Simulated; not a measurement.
The cost of calculations on GaAlH2O2

GaAlH2O2 (SMILES [OH][AlH][O][Ga]) has 6 atoms, and is taken here as neutral and with spin multiplicity 1. A run at the CCSD(T)/def2-TZVP level (159 basis functions) took 90 s, on 2 threads of an AMD EPYC (Zen 3). Every run below took under five minutes.

Neighbour distances: Ga–O 1.80 Å, Al–O 1.70 to 1.71 Å, Al–H 1.57 Å, O–H 0.96 Å. Single points, run with an electronic-structure code. Each one ran with 2 threads of an AMD EPYC (Zen 3).

Method   Basis                       Energy (hartree)  Correlation energy (hartree)  HOMO–LUMO gap (eV)  Dipole (D)  Wall time  Notes
PBE0     def2-TZVPD (195 functions)  −2318.63306       –                             6.12                1.90        22 s       also forces
CCSD(T)  def2-TZVP (159 functions)   −2317.07983       −0.78408                      –                   –           90 s       16 frozen orbitals

No ratio is drawn from the two times, since the runs differ in settings.

Another geometry was used too. Neighbour distances: Ga–O 1.80 Å, Al–O 1.65 to 1.68 Å, Al–H 1.51 Å, O–H 0.95 Å. Single point, run with an electronic-structure code. Settings: def2-SVP (88 functions); no search from other starts. r²SCAN-D4 took 4.5 s on 2 threads of an AMD EPYC (Zen 3). Result: energy −2318.52468 hartree.

The CCSD(T)/def2-TZVP run was launched with:
    dft run input.yaml --threads 2 --pin off --max-ram 4350MiB --events-out events.jsonl --progress --plain --runs-dir runs

Times are wall-clock times, each measured once on a shared host, where other jobs can slow it. The program was a development build of December 2026, and later builds may differ in speed. Unless noted, its times include a search for a lower state from other starts. Results belong to these settings; their convergence is not shown here.
